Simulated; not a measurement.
# The cost of calculations on PrTe

The system is a crystal of composition PrTe. A run at the r²SCAN+U level (2 atoms, 5×5×5 k mesh) needed 2.9 min, on 2 threads of an Arm Neoverse V1. Every run below took under five minutes.

Cell: 2 atoms, space group Fm-3m, edges of 4.467 Å, angles of 60°, 31.51 Å³ per atom. Single points with forces, stress and populations, run with an electronic-structure code.

| Method | Basis | k mesh | Gap (eV) | Pressure (GPa) | Net moment (μB) | Wall time | Hardware | Notes |
| --- | --- | --- | --- | --- | --- | --- | --- | --- |
| PBE | PAW, 420 eV | 4×4×4 | none | −0.8 | – | 0.77 s | 4 threads, Arm Neoverse V1 | no spin polarisation; also DOS and fields on a grid |
| PBEsol+U | PAW, 420 eV | 8×8×8 | none | −2.8 | – | 2.9 s | 4 threads, Arm Neoverse V1 | U = 7 eV on Pr; no spin polarisation |
| r²SCAN+U | PAW, 500 eV | 5×5×5 | none | 5.8 | 2.62 | 2.9 min | 2 threads, Arm Neoverse V1 | U = 2.5 eV on Pr; spin-polarised; also fields on a grid |

No ratio to PBE is drawn for r²SCAN+U, since the runs differ in hardware and settings.

The r²SCAN+U run was launched with `dft run input.yaml --threads 2 --pin off --max-ram 3072MiB --backend cpu --events-out ev --progress --plain --runs-dir out`.

Times are wall-clock times, each measured once on a host shared with other jobs, which makes it rough. The times of the program are those of a development build of December 2026. With spin, its times can include a search for a lower state. Some runs may not have reached the lowest state. The results hold for the settings shown, and need not be converged.
